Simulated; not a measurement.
# Si2NH7: results and run times by method

Si2NH7 (SMILES [NH3+][SiH-][SiH3]) has 10 atoms, and is taken here as neutral and with spin multiplicity 1. A run at the CCSD(T)/def2-TZVP level (147 basis functions) finished in 14 s, on 2 threads of an Arm Neoverse V1.

Neighbour distances: Si–Si 2.27 Å, Si–N 2.23 Å, Si–H 1.47 to 1.50 Å, N–H 1.01 Å. Single points, run with an electronic-structure code. Each run used 2 threads of an Arm Neoverse V1.

| Method | Basis | Energy (hartree) | Wall time | Notes |
| --- | --- | --- | --- | --- |
| r²SCAN-D4 | def2-SVP (85 functions) | −637.58330 | 1.4 s | no search from other starts |
| HF | STO-3G (30 functions) | −628.94188 | 0.10 s |  |

No cost ratio is given, since the runs differ in settings.

Another geometry was used too. Neighbour distances: Si–Si 2.39 Å, Si–N 2.06 Å, Si–H 1.50 to 1.53 Å, N–H 1.02 Å. Single point, run with an electronic-structure code. Settings: def2-TZVP (147 functions). CCSD(T) (11 frozen orbitals) took 14 s on 2 threads of an Arm Neoverse V1. Result: energy −636.92237 hartree, correlation energy −0.53359 hartree.

The CCSD(T)/def2-TZVP run was launched with `dft run input.yaml --threads 2 --pin off --max-ram 4350MiB --events-out events.jsonl --progress --plain --runs-dir runs`.

Times are wall-clock times, each measured once on a host shared with other jobs, which makes it rough. The times of the program are those of a development build of December 2026. Unless noted, its times include a search for a lower state from other starts. Results belong to these settings; their convergence is not shown here.
